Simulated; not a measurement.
# The cost of calculations on Rh5B4

The system is a crystal of composition Rh5B4. A run at the r²SCAN level (18 atoms, 11×11×2 k mesh) finished in 1.7 min, on 1 thread of an Intel Xeon Platinum 8259CL (Cascade Lake). Every run below took under five minutes.

Cell: 18 atoms, space group P6_3/mmc, edges of 3.323, 3.323 and 20.299 Å, angles of 90°, 90° and 120°, 10.79 Å³ per atom. Single points with forces and stress, computed with an electronic-structure code. Settings: no spin polarisation.

| Method | Basis | k mesh | Gap (eV) | Pressure (GPa) | Largest force (eV/Å) | Wall time | Hardware | Notes |
| --- | --- | --- | --- | --- | --- | --- | --- | --- |
| PBE | PAW, 420 eV | 6×6×1 | none | 3.2 | 0.173 | 9.8 s | 1 thread, Arm Neoverse V1 |  |
| r²SCAN | PAW, 500 eV | 11×11×2 | none | −0.9 | 0.022 | 1.7 min | 1 thread, Intel Xeon Platinum 8259CL (Cascade Lake) | also populations and field gradients |

No ratio is drawn from the two times, since the runs differ in hardware and settings.

Starting cell: 18 atoms, space group P6_3/mmc, edges of 3.306, 3.306 and 20.394 Å, angles of 90°, 90° and 120°, 10.72 Å³ per atom. Relaxation of cell and atoms, run with an electronic-structure code. Settings: plane waves to 500 eV with PAW (an earlier set); an 11×11×2 k mesh; no spin polarisation. r²SCAN took 35 s on 6 threads of an AMD EPYC 9R45 (Zen 5). Result: relaxed volume 10.76 Å³/atom, no gap.

The r²SCAN (single point) run was launched with `dft run input.yaml --threads 1 --pin off --max-ram 2560MiB --backend cpu --events-out ev --progress --plain --runs-dir out`.

Times are wall-clock times, each measured once on a host shared with other jobs, which makes it rough. The program was a development build of December 2026, and later builds may differ in speed. Results belong to these settings; their convergence is not shown here.
